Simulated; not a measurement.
# How long does CCSD(T) take for C3H8BNO?

C3H8BNO (SMILES C=C(O)B(C)N) has 14 atoms, and is taken here as neutral and with spin multiplicity 1. A run at the CCSD(T)/def2-TZVPP level (298 basis functions) finished in 20 min, on 4 threads of an Arm Neoverse V1.

Neighbour distances include: C–O 1.38 Å, C–C 1.33 Å, B–N 1.40 Å, B–C 1.57 Å. Single points, run with an electronic-structure code. Each one ran with 4 threads of an Arm Neoverse V1.

| Method | Basis | Energy (hartree) | Correlation energy (hartree) | HOMO–LUMO gap (eV) | Dipole (D) | Wall time | Notes |
| --- | --- | --- | --- | --- | --- | --- | --- |
| PBE-D4 | def2-TZVPP (298 functions) | −273.77013 | – | 4.10 | 2.70 | 3.6 s | also forces |
| r²SCAN-D4 | def2-TZVPP (298 functions) | −273.95622 | – | 4.53 | 2.70 | 6.5 s | also forces |
| B3LYP-D4 | def2-TZVPP (298 functions) | −274.14123 | – | 5.79 | 2.67 | 6.5 s | also forces |
| PBE0-D4 | def2-TZVPP (298 functions) | −273.79381 | – | 6.23 | – | 3.7 s |  |
| ωB97X-V | def2-TZVPP (298 functions) | −274.02722 | – | 10.73 | – | 11 s |  |
| B2PLYP | def2-TZVPP (298 functions) | −273.88315 | – | – | – | 8.5 s | 6 frozen orbitals |
| MP2 | def2-QZVPP (582 functions) | −273.54396 | −1.12318 | – | – | 46 s | 6 frozen orbitals |
| CCSD(T) | def2-TZVPP (298 functions) | −273.54656 | −1.13848 | – | – | 20 min | 6 frozen orbitals |

On like hardware and at like settings, r²SCAN-D4/def2-TZVPP took about 1.8 times as long as PBE-D4/def2-TZVPP, and B3LYP-D4/def2-TZVPP about 1.8 times. No ratio to PBE-D4/def2-TZVPP is drawn for the other higher levels, since the runs differ in settings.

The CCSD(T)/def2-TZVPP run was launched with `dft run in.yaml --threads 4 --pin off --events-out ev --progress --plain --max-ram 10444MiB`.

Each time is the wall time of a single run on a host shared with other jobs, which makes it rough. The program was a development build of December 2026, and later builds may differ in speed. Unless noted, its times include a search for a lower state from other starts. Results belong to these settings; their convergence is not shown here.
